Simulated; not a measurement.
# The cost of calculations on CdB15N15

The system is a supercell of composition CdB15N15. A run at the HSE06 level (31 atoms, 1×1×1 shifted k mesh) finished in 9.8 s, on 8 threads of an Arm Neoverse V1, building on an earlier run.

Cell: 31 atoms, edges of 6.277 Å, angles of 109.5°, 6.14 Å³ per atom. Single points with forces, run with an electronic-structure code. Settings: a 1×1×1 shifted k mesh; no spin polarisation. Each one ran with 8 threads of an Arm Neoverse V1.
- PBE (plane waves to 550 eV with PAW (an earlier set)): 1.5 s; gap 4.14 eV, largest force 0.014 eV/Å
- r²SCAN (plane waves to 500 eV with PAW (an earlier set)): 2.0 s; gap 4.58 eV, largest force 0.120 eV/Å
- HSE06 (plane waves to 420 eV with PAW (an earlier set); started from an earlier run; also populations and analysis of states): 9.8 s; gap 5.51 eV, largest force 0.462 eV/Å

No ratio to PBE is drawn for r²SCAN or HSE06, since the runs differ in settings. At one k point in this cell, the results of HSE06 may be off.

The HSE06 run was launched with `dft run input.yaml --threads 8 --pin off --max-ram 19783MiB --backend cpu --events-out ev --progress --plain --runs-dir out`.

Each time is the wall time of a single run on a shared host, where other jobs can slow it. The times of the program are those of a development build of December 2026. Gaps lie between the cell's highest filled and lowest empty level on the k mesh. The 1×1×1 mesh is coarse, and a denser one would cost more. Results belong to these settings; their convergence is not shown here.
